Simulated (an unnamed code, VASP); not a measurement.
What PBE and PBE0 cost for HgS

The system is a crystal of composition HgS. A run at the PBE0 level (2 atoms, 4×4×4 k mesh) took 10 s in the unnamed code, on one NVIDIA H100 GPU and 2 threads of an AMD EPYC 7R13 (Zen 3).

Cell: 2 atoms, space group P-6m2, edges of 3.842, 3.842 and 3.492 Å, angles of 90°, 90° and 120°, 22.32 Å³ per atom. Single points with forces and stress, run with the unnamed code. Settings: no spin polarisation.

Method   Basis        k mesh  Gap (eV)  Pressure (GPa)  Wall time  Hardware                                            Notes
PBE      PAW, 420 eV  8×8×8   none      0.0             3.1 s      2 threads, Arm Neoverse V2                          also bands on a path
r²SCAN   PAW, 500 eV  8×8×8   none      −1.7            7.4 s      2 threads, Arm Neoverse V2                          also bands on a path
HF       PAW, 420 eV  4×4×4   5.08      3.9             19 s       2 threads, Arm Neoverse V2                          also fields on a grid
PBE0     PAW, 420 eV  4×4×4   none      −2.5            10 s       1 × NVIDIA H100 + 2 threads, AMD EPYC 7R13 (Zen 3)
r²SCAN0  PAW, 500 eV  4×4×4   none      −3.3            12 s       2 threads, Arm Neoverse V2
r²SCANh  PAW, 500 eV  4×4×4   none      −2.4            11 s       2 threads, Arm Neoverse V2

No ratio to PBE is drawn for the higher levels, since the runs differ in hardware or settings.

Another cell: 2 atoms, space group P-6m2, edges of 3.646, 3.646 and 5.865 Å, angles of 90°, 90° and 120°, 33.76 Å³ per atom. Single points with forces and stress, run with VASP 6.6.1. Settings: no spin polarisation.

Method  Basis                k mesh  Gap (eV)  Pressure (GPa)  Hardware                                                 Notes
PBE     PAW (Hg, S), 520 eV  8×8×5   none      −6.1            1 MPI rank, Intel Xeon Platinum 8488C (Sapphire Rapids)
r²SCAN  PAW (Hg, S), 520 eV  8×8×5   none      −7.3            1 MPI rank, AMD EPYC 7R43 (Zen 3)                        also bands on a path
HF      PAW (Hg, S), 400 eV  4×4×3   none      −8.1            1 MPI rank, AMD EPYC 7R13 (Zen 3)
PBE0    PAW (Hg, S), 400 eV  4×4×3   none      −8.2            1 MPI rank, Intel Xeon Platinum 8375C (Ice Lake)

Starting cell: 2 atoms, space group P-6m2, edges of 3.842, 3.842 and 3.492 Å, angles of 90°, 90° and 120°, 22.32 Å³ per atom. Relaxations of cell and atoms, run with the unnamed code. Settings: plane waves to 420 eV with PAW; no spin polarisation.

Method  k mesh  Relaxed volume (Å³/atom)  Gap (eV)  Wall time  Hardware
PBE     8×8×8   22.36                     none      5.6 s      2 threads, Arm Neoverse V2
B3LYP   4×4×4   23.32                     none      37 s       1 × NVIDIA H100 + 2 threads, AMD EPYC 7R13 (Zen 3)

No cost ratio is given, since the runs differ in hardware and settings.

Each step of the PBE0 (VASP) run was launched with:
    mpirun -np 1 vasp_std > vasp.out

Each time is the wall time of a single run on a shared host, where other jobs can slow it. Other jobs may have used the GPU too. The times of the unnamed code are those of a development build of December 2026. Gaps are read on the k mesh, which can miss the band edges. The 4×4×3 and 4×4×4 meshes are coarse, and a denser one would cost more. Results belong to these settings; their convergence is not shown here.
